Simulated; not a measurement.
C4H5BN2O: results and run times by method

C4H5BN2O (SMILES Bn1ccc(C=O)n1) has 13 atoms, and is taken here as neutral and with spin multiplicity 1. A run at the CCSD(T)/def2-SVP level (137 basis functions) took 42 s, on 2 threads of an Intel Xeon at 2.7 GHz. Every run below took under a minute.

Neighbour distances include: C–O 1.20 Å, N–N 1.35 Å, C–N 1.32 to 1.39 Å, C–C 1.36 to 1.47 Å. Single points, run with an electronic-structure code. Each one ran with 2 threads of an Intel Xeon at 2.7 GHz.

Method   Basis                       Energy (hartree)  Correlation energy (hartree)  Wall time  Notes
MP2      def2-TZVPP (318 functions)  −364.29750        −1.34584                      17 s       8 frozen orbitals
CCSD(T)  def2-SVP (137 functions)    −363.72014        −1.18272                      42 s       8 frozen orbitals

No cost ratio is given, since the runs differ in settings.

Another geometry was used too. Neighbour distances include: C–O 1.20 Å, N–N 1.34 Å, C–N 1.32 to 1.38 Å, C–C 1.36 to 1.46 Å. Single point, run with an electronic-structure code. Settings: def2-SVP (137 functions); no search from other starts. r²SCAN-D4 took 2.8 s on 2 threads of an Intel Xeon at 2.7 GHz. Result: energy −364.51100 hartree, HOMO–LUMO gap 3.07 eV.

The CCSD(T)/def2-SVP run was launched with:
    dft run input.yaml --threads 2 --pin off --max-ram 5220MiB --events-out events.jsonl --progress --plain --runs-dir runs

Times are wall-clock times, each measured once on a host shared with other jobs, which makes it rough. The program was a development build of December 2026, and later builds may differ in speed. Unless noted, its times include a search for a lower state from other starts. The results hold for the settings shown, and need not be converged.
